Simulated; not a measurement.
# Timings for Fe2Al: PBE and r²SCAN

The system is a crystal of composition Fe2Al. A run at the r²SCAN level (6 atoms, 12×12×6 k mesh) took 4.9 min, on 1 thread of an Intel Xeon Platinum 8375C (Ice Lake). Every run below took under ten minutes.

Cell: 6 atoms, space group P-3m1, edges of 4.057, 4.057 and 4.986 Å, angles of 90°, 90° and 120°, 11.84 Å³ per atom. Single points with forces, stress and populations, computed with an electronic-structure code. Settings: a 12×12×6 k mesh; spin-polarised. Each one ran with 1 thread of an Intel Xeon Platinum 8375C (Ice Lake).

| Method | Basis | Gap (eV) | Pressure (GPa) | Largest force (eV/Å) | Net moment (μB) | Wall time | Notes |
| --- | --- | --- | --- | --- | --- | --- | --- |
| PBE | PAW, 420 eV | none | 0.0 | 0.002 | 6.73 | 5.0 min | also bands on a path, DOS, Bader charges and fields on a grid |
| r²SCAN | PAW, 500 eV | none | 5.2 | 0.097 | 9.21 | 4.9 min |  |

No ratio is drawn from the two times, since the runs differ in settings.

The r²SCAN run was launched with `dft run input.yaml --threads 1 --pin off --max-ram 2560MiB --backend cpu --events-out ev --progress --plain --runs-dir out`.

Times are wall-clock times, each measured once on a shared host, where other jobs can slow it. The times of the program are those of a development build of December 2026. With spin, its times can include a search for a lower state. Some runs may not have reached the lowest state. Results belong to these settings; their convergence is not shown here.
